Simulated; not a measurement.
# What r²SCAN and CCSD(T) cost for C6H7NO

C6H7NO (SMILES C=Cc1ncoc1C) has 15 atoms, and is taken here as neutral and with spin multiplicity 1. A run at the CCSD(T)/def2-SVP level (147 basis functions) needed 1.8 min, on 2 threads of an Intel Xeon at 2.5 GHz (Skylake/Cascade Lake).

Neighbour distances: C–O 1.36 to 1.37 Å, C–N 1.29 to 1.40 Å, C–C 1.34 to 1.48 Å, C–H 1.09 to 1.10 Å. Single points, run with an electronic-structure code. Each run used 2 threads of an Intel Xeon at 2.5 GHz (Skylake/Cascade Lake).
- MP2 (def2-TZVPP, 346 functions; 8 frozen orbitals): 50 s; energy −362.08951 hartree, correlation energy −1.39083 hartree
- CCSD(T) (def2-SVP, 147 functions; 8 frozen orbitals): 1.8 min; energy −361.52382 hartree, correlation energy −1.23286 hartree

No ratio is drawn from the two times, since the runs differ in settings.

Another geometry was used too. Neighbour distances: C–O 1.34 to 1.36 Å, C–N 1.29 to 1.38 Å, C–C 1.33 to 1.48 Å, C–H 1.07 to 1.09 Å. Single point, computed with an electronic-structure code. Settings: def2-SVP (147 functions); no search from other starts. r²SCAN-D4 took 5.7 s on 2 threads of an Intel Xeon at 2.5 GHz (Skylake/Cascade Lake). Result: energy −362.32314 hartree, HOMO–LUMO gap 4.14 eV.

The CCSD(T)/def2-SVP run was launched with `dft run input.yaml --threads 2 --pin off --max-ram 5220MiB --events-out events.jsonl --progress --plain --runs-dir runs`.

Times are wall-clock times, each measured once on a shared host, where other jobs can slow it. The program was a development build of December 2026, and later builds may differ in speed. Unless noted, its times include a search for a lower state from other starts. Results belong to these settings; their convergence is not shown here.
